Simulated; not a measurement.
# CH4Ge2Si at 4 levels of theory: results, times and hardware

CH4Ge2Si has 8 atoms, and is taken here as neutral and with spin multiplicity 1. A run at the CCSD(T)/def2-SVP level (116 basis functions) needed 14 s, on 2 threads of an Intel Xeon Platinum 8259CL (Cascade Lake). Every run below took under a minute.

Neighbour distances include: Ge–Ge 2.93 Å, Ge–Si 2.29 Å, Si–C 1.88 Å, Ge–H 1.75 Å. Single points, run with an electronic-structure code. Each one ran with 2 threads of an Intel Xeon Platinum 8259CL (Cascade Lake).

| Method | Basis | Energy (hartree) | Correlation energy (hartree) | HOMO–LUMO gap (eV) | Dipole (D) | Wall time | Notes |
| --- | --- | --- | --- | --- | --- | --- | --- |
| PBE0 | def2-TZVPD (224 functions) | −4483.32112 | – | 3.48 | 2.26 | 11 s | also forces |
| MP2 | def2-TZVPP (225 functions) | −4480.61129 | −0.77375 | – | – | 11 s | 24 frozen orbitals |
| CCSD(T) | def2-SVP (116 functions) | −4479.89247 | −0.72821 | – | – | 14 s | 24 frozen orbitals |

No ratio to PBE0/def2-TZVPD is drawn for MP2/def2-TZVPP or CCSD(T)/def2-SVP, since the runs differ in settings.

Another geometry was used too. Neighbour distances include: Ge–Ge 2.78 Å, Ge–Si 2.30 Å, Si–C 1.92 Å, Ge–H 1.87 Å. Single point, computed with an electronic-structure code. Settings: def2-SVP (116 functions); no search from other starts. r²SCAN-D4 took 2.4 s on 2 threads of an Intel Xeon Platinum 8259CL (Cascade Lake). Result: energy −4483.27524 hartree, HOMO–LUMO gap 2.05 eV.

The CCSD(T)/def2-SVP run was launched with `dft run input.yaml --threads 2 --pin off --max-ram 4350MiB --events-out events.jsonl --progress --plain --runs-dir runs`.

Each time is the wall time of a single run on a host shared with other jobs, which makes it rough. The program was a development build of December 2026, and later builds may differ in speed. Unless noted, its times include a search for a lower state from other starts. Results belong to these settings; their convergence is not shown here.
